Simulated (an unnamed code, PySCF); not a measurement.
# C5H5F at 7 levels of theory: results, times and hardware

C5H5F (SMILES FC1=CCC=C1) has 11 atoms, and is taken here as neutral and with spin multiplicity 1.

Neighbour distances: C–F 1.32 Å, C–C 1.35 to 1.50 Å, C–H 1.09 to 1.11 Å. NMR calculations, run with PySCF 2.14.0 (with in-house routines). Settings: pcSseg-2 (286 functions); density fitting.

| Method | Mean C shielding (ppm) | Mean H shielding (ppm) | HOMO–LUMO gap (eV) | Wall time | Hardware |
| --- | --- | --- | --- | --- | --- |
| BLYP | 52.1 | 26.33 | 3.78 | 45 s | 1 thread, Arm Neoverse V1 |
| PBE | 56.7 | 26.09 | 3.81 | 45 s | 1 thread, Arm Neoverse V1 |
| B3LYP | 55.3 | 26.35 | 5.36 | 30 s | 1 thread, Arm Neoverse V1 |
| PBE0 | 60.6 | 26.17 | 5.79 | 62 s | 1 thread, Arm Neoverse N1 |

At the same numerical settings on the same kind of machine, B3LYP took about 0.67 times as long as PBE. A ratio under one can come from fewer iterations or a quieter host. No ratio to PBE is drawn for PBE0, since the runs differ in hardware.

Neighbour distances: C–F 1.32 Å, C–C 1.35 to 1.50 Å, C–H 1.09 to 1.11 Å. Single points, run with the unnamed code. Each one ran with 2 threads of an AMD EPYC (Zen 3).

| Method | Basis | Energy (hartree) | Correlation energy (hartree) | Notes |
| --- | --- | --- | --- | --- |
| MP2 | def2-TZVPP (256 functions) | −292.79879 | −1.04107 | 6 frozen orbitals |
| CCSD(T) | def2-SVP (109 functions) | −292.33107 | −0.91047 | 6 frozen orbitals |

Another geometry was used too. Neighbour distances: C–F 1.34 Å, C–C 1.34 to 1.49 Å, C–H 1.07 to 1.09 Å. Single point, run with the unnamed code. Settings: def2-SVP (109 functions); no search from other starts. r²SCAN-D4 result: energy −292.96013 hartree, HOMO–LUMO gap 4.18 eV.

The MP2/def2-TZVPP run was launched with `dft run input.yaml --threads 2 --pin off --max-ram 5220MiB --events-out events.jsonl --progress --plain --runs-dir runs`.

Times are wall-clock times, each measured once on a shared host, where other jobs can slow it. The unnamed code was a development build of December 2026. The results hold for the settings shown, and need not be converged.
